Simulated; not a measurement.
# What PBE and HSE06 cost for Si126As2

The system is a supercell of composition Si126As2. A run at the HSE06 level (128 atoms, 1×1×1 shifted k mesh) needed 2.1 min, on one NVIDIA H100 GPU and 5 threads of an AMD EPYC 7R13 (Zen 3), building on an earlier run.

Cell: 128 atoms, edges of 15.471 Å, angles of 60°, 20.46 Å³ per atom. Single points with forces, run with an electronic-structure code. Settings: spin-polarised; total moment held. Each one ran with one NVIDIA H100 GPU and 5 threads of an AMD EPYC 7R13 (Zen 3).
- PBE (plane waves to 420 eV with PAW (an earlier set); 2×2×2 shifted mesh; started from an earlier run; also populations, field gradients and analysis of states): 69 s; no gap, largest force 0.105 eV/Å, net moment 2.00 μB
- r²SCAN (plane waves to 500 eV with PAW (an earlier set); 2×2×2 shifted mesh): 35 s; no gap, largest force 0.243 eV/Å, net moment 2.00 μB
- HSE06 (plane waves to 420 eV with PAW (an earlier set); 1×1×1 shifted mesh; started from an earlier run; also populations, field gradients and analysis of states): 2.1 min; largest force 0.217 eV/Å

No ratio to PBE is drawn for r²SCAN or HSE06, since the runs differ in settings. At one k point in this cell, the results of HSE06 may be off.

Times are wall-clock times, each measured once on a host shared with other jobs, which makes it rough. Other jobs may have used the GPU too. The times of the program are those of a development build of December 2026. With spin, its times can include a search for a lower state. Results belong to these settings; their convergence is not shown here.
